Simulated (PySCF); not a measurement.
# Timings for C7H9FSi: PBE0 and HSE06

C7H9FSi (SMILES FCc1ccccc1[SiH3]) has 18 atoms, and is taken here as neutral and with spin multiplicity 1. An NMR calculation at the HSE06/pcSseg-1 level (205 basis functions) finished in 36 s in PySCF, on 1 thread of an Arm Neoverse V1. Every run below took under a minute.

Neighbour distances include: Si–C 1.89 Å, C–F 1.38 Å, C–C 1.38 to 1.50 Å, Si–H 1.46 to 1.47 Å. NMR calculations, computed with PySCF 2.14.0 (with in-house routines). Settings: pcSseg-1 (205 functions); density fitting. Hardware for each run: 1 thread of an Arm Neoverse V1.

| Method | Mean C shielding (ppm) | Mean H shielding (ppm) | HOMO–LUMO gap (eV) | Wall time | Notes |
| --- | --- | --- | --- | --- | --- |
| HSE06 | 54.4 | 25.35 | 5.89 | 36 s | continuum solvent, acetone |
| PBE0 | 55.6 | 25.49 | 6.66 | 33 s | also field gradients |

No cost ratio is given, since the runs differ in settings.

Times are wall-clock times, each measured once on a host shared with other jobs, which makes it rough. Results belong to these settings; their convergence is not shown here.
